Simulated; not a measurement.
CH3B2 at 2 levels of theory: results, times and hardware

CH3B2 has 6 atoms, and is taken here as neutral and with spin multiplicity 2. A geometry optimisation at the PBE0-D4/def2-TZVP level (111 basis functions) finished in 95 s, on 2 threads of an Arm Neoverse V2. Every run below took under five minutes.

Neighbour distances at the start: B–C 1.42 to 1.48 Å, B–H 1.24 to 1.26 Å. Geometry optimisation, computed with an electronic-structure code. Settings: def2-TZVP (111 functions); unrestricted. PBE0-D4 took 95 s on 2 threads of an Arm Neoverse V2. Result: energy −89.40642 hartree, dipole 0.67 D.

Neighbour distances at the start: B–C 1.53 to 1.59 Å, B–H 1.15 Å. Geometry optimisation, computed with an electronic-structure code. Settings: def2-SVP (57 functions); unrestricted. PBE-D4 took 38 s on 2 threads of an Arm Neoverse V2. Result: energy −89.14203 hartree, dipole 1.68 D.

⟨S²⟩ of the unrestricted determinant reaches 1.75, against 0.75 for a pure spin state.

The PBE0-D4/def2-TZVP run was launched with:
    dft run in.yaml --threads 2 --pin off --events-out ev --progress --plain --max-ram 4352MiB

Times are wall-clock times, each measured once on a shared host, where other jobs can slow it. The program was a development build of December 2026, and later builds may differ in speed. Unless noted, its times include a search for a lower state from other starts. Results belong to these settings; their convergence is not shown here.
